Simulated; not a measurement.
# Timings for Si2H5O6: PBE, CCSD(T) and more

Si2H5O6 has 13 atoms, and is taken here as neutral and with spin multiplicity 2. A run at the CCSD(T)/def2-SVP level (145 basis functions) finished in 24 s, on 8 threads of an AMD EPYC 9R45 (Zen 5). Every run below took under a minute.

Neighbour distances: Si–O 1.64 to 1.69 Å, O–H 0.96 to 0.98 Å. Single points, computed with an electronic-structure code. Settings: def2-SVP (145 functions); unrestricted. Each one ran with 8 threads of an AMD EPYC 9R45 (Zen 5).

| Method | Energy (hartree) | Correlation energy (hartree) | Wall time | Notes |
| --- | --- | --- | --- | --- |
| BLYP | −1033.00080 | – | 0.62 s |  |
| PBE | −1032.31698 | – | 0.60 s |  |
| r²SCAN | −1032.83022 | – | 1.1 s |  |
| HF | −1029.72592 | – | 0.52 s |  |
| B3LYP | −1033.11973 | – | 0.88 s |  |
| PBE0-D4 | −1032.38593 | – | 0.86 s |  |
| ωB97M-V | −1032.93543 | – | 2.8 s |  |
| B2PLYP | −1032.45960 | – | 1.1 s | 16 frozen orbitals |
| MP2 | −1031.00234 | −1.27642 | 0.56 s | 16 frozen orbitals |
| RPA@PBE | −1031.54843 | −1.90789 | 1.2 s | 16 frozen orbitals |
| CCSD(T) | −1031.06122 | −1.33530 | 24 s | 16 frozen orbitals |

No ratio to PBE is drawn for the higher levels, because of different settings or searches for a lower state. MP2 gives 96 % of the correlation energy of CCSD(T).

The CCSD(T) run was launched with `dft run input.yaml --threads 8 --pin off --max-ram 17400MiB --events-out events.jsonl --progress --plain --runs-dir runs`.

Each time is the wall time of a single run on a host shared with other jobs, which makes it rough. The times of the program are those of a development build of December 2026. Unless noted, its times include a search for a lower state from other starts. Results belong to these settings; their convergence is not shown here.
